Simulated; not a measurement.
# C4H7FOS2 at 3 levels of theory: results, times and hardware

C4H7FOS2 (SMILES CSCC(=S)OCF) has 15 atoms, and is taken here as neutral and with spin multiplicity 1. A run at the CCSD(T)/def2-SVP level (155 basis functions) finished in 42 s, on 4 threads of an Arm Neoverse V2. Every run below took under a minute.

Neighbour distances include: C–S 1.63 to 1.82 Å, C–F 1.34 Å, C–O 1.33 to 1.41 Å, C–C 1.50 Å. Single points, computed with an electronic-structure code. Each run used 4 threads of an Arm Neoverse V2.

| Method | Basis | Energy (hartree) | Correlation energy (hartree) | Wall time | Notes |
| --- | --- | --- | --- | --- | --- |
| MP2 | def2-TZVPP (368 functions) | −1126.54254 | −1.49816 | 11 s | 16 frozen orbitals |
| CCSD(T) | def2-SVP (155 functions) | −1125.65770 | −1.28182 | 42 s | 16 frozen orbitals |

No cost ratio is given, since the runs differ in settings.

Another geometry was used too. Neighbour distances include: C–S 1.63 to 1.84 Å, C–F 1.35 Å, C–O 1.34 to 1.40 Å, C–C 1.49 Å. Single point, computed with an electronic-structure code. Settings: def2-SVP (155 functions); no search from other starts. r²SCAN-D4 took 1.9 s on 4 threads of an Arm Neoverse V2. Result: energy −1127.34628 hartree.

The CCSD(T)/def2-SVP run was launched with `dft run input.yaml --threads 4 --pin off --max-ram 7830MiB --events-out events.jsonl --progress --plain --runs-dir runs`.

Each time is the wall time of a single run on a shared host, where other jobs can slow it. The program was a development build of December 2026, and later builds may differ in speed. Unless noted, its times include a search for a lower state from other starts. Results belong to these settings; their convergence is not shown here.
